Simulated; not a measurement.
How long does MP2 take for SnSi3?

SnSi3 has 4 atoms, and is taken here with a charge of −1 and with spin multiplicity 4, which need not be its ground state. A run at the MP2/def2-TZVPD level (185 basis functions) took 11 s, on 4 threads of an Arm Neoverse N1, building on an earlier run. Every run below took under a minute.

Neighbour distances: Sn–Si 2.63 Å, Si–Si 2.26 Å. Single points, computed with an electronic-structure code. Settings: unrestricted; no search from other starts. Each run used 4 threads of an Arm Neoverse N1.

Method     Basis                       Energy (hartree)  Correlation energy (hartree)  Wall time  Notes
PBE-D4     def2-TZVPD (185 functions)  −1082.38459       –                             6.0 s      core potential; started from an earlier run
revPBE-D4  def2-TZVPD (185 functions)  −1082.70191       –                             5.5 s      core potential; started from an earlier run
r²SCAN-D4  def2-TZVPD (185 functions)  −1082.80744       –                             15 s       core potential; started from an earlier run
HF         STO-3G (54 functions)       −6819.75882       –                             1.4 s
LC-ωPBE    def2-TZVPD (185 functions)  −1082.48638       –                             20 s       core potential; started from an earlier run
PBE0-D4    def2-TZVPD (185 functions)  −1082.45283       –                             10 s       core potential; started from an earlier run
MP2        def2-TZVPD (185 functions)  −1080.73798       −0.61895                      11 s       19 frozen orbitals; core potential; started from an earlier run

No ratio to PBE-D4/def2-TZVPD is drawn for the higher levels, because of a start from an earlier run. The highest filled level lies above zero in at least one run, where the extra charge is then held only by the finite basis. ⟨S²⟩ of the unrestricted determinant reaches 3.95, against 3.75 for a pure spin state.

The MP2/def2-TZVPD run was launched with:
    dft run in.yaml --threads 4 --pin off --events-out ev --progress --plain --max-ram 4787MiB

Times are wall-clock times, each measured once on a host shared with other jobs, which makes it rough. The program was a development build of December 2026, and later builds may differ in speed. The results hold for the settings shown, and need not be converged.
